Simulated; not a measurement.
# Hf7GaHO16: results and run times by method

The system is a supercell of composition Hf7GaHO16 with a charge of −1 per cell. A run at the HSE06 level (25 atoms, 1×1×1 shifted k mesh) needed 36 s, on one NVIDIA H100 GPU and 2 threads of an AMD EPYC 7R13 (Zen 3), building on an earlier run.

Cell: 25 atoms, edges of 7.192, 7.352 and 7.330 Å, angles of 58.7°, 60.8° and 60.5°, 10.95 Å³ per atom. Single points with forces, computed with an electronic-structure code. Settings: a 1×1×1 shifted k mesh; spin-polarised; total moment held. Each run used one NVIDIA H100 GPU and 2 threads of an AMD EPYC 7R13 (Zen 3).

| Method | Basis | Gap (eV) | Largest force (eV/Å) | Net moment (μB) | Wall time | Notes |
| --- | --- | --- | --- | --- | --- | --- |
| PBE | PAW (an earlier set), 550 eV | 0.52 | 0.017 | 1.00 | 3.7 s |  |
| r²SCAN | PAW (an earlier set), 500 eV | 0.97 | 0.481 | 1.00 | 4.5 s |  |
| HSE06 | PAW (an earlier set), 420 eV | 1.65 | 0.639 | 1.00 | 36 s | started from an earlier run; also populations, field gradients and analysis of states |

No ratio to PBE is drawn for r²SCAN or HSE06, since the runs differ in settings. At one k point in this cell, the results of HSE06 may be off.

Times are wall-clock times, each measured once on a shared host, where other jobs can slow it. Other jobs may have used the GPU too. The times of the program are those of a development build of December 2026. With spin, its times can include a search for a lower state. Gaps lie between the cell's highest filled and lowest empty level on the k mesh. The 1×1×1 mesh is coarse, and a denser one would cost more. The results hold for the settings shown, and need not be converged.
